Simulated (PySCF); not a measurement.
The cost of calculations on C3H8F5Ge

C3H8F5Ge has 17 atoms, and is taken here with a charge of −1 and with spin multiplicity 1. An NMR calculation at the PBE0/pcSseg-1 level (217 basis functions) finished in 64 s in PySCF, on 1 thread of an Intel Xeon Platinum 8488C (Sapphire Rapids). Every run below took under five minutes.

Neighbour distances include: Ge–C 2.05 Å, C–F 1.37 to 1.38 Å, C–C 1.32 to 1.48 Å, Ge–H 1.69 Å. No bond of normal length joins its 5 pieces, which come within 1.56 Å. NMR calculations, computed with PySCF 2.14.0 (with in-house routines). Settings: density fitting. Hardware for each run: 1 thread of an Intel Xeon Platinum 8488C (Sapphire Rapids).

Method  Basis                     Mean C shielding (ppm)  Mean H shielding (ppm)  HOMO–LUMO gap (eV)  Wall time  Notes
PBE     cc-pVDZ (179 functions)   62.1                    25.73                   3.74                40 s       continuum solvent, cyclohexane
PBE0    pcSseg-1 (217 functions)  46.5                    25.13                   5.45                64 s       also field gradients

No ratio is drawn from the two times, since the runs differ in settings.

Each time is the wall time of a single run on a host shared with other jobs, which makes it rough. Results belong to these settings; their convergence is not shown here.
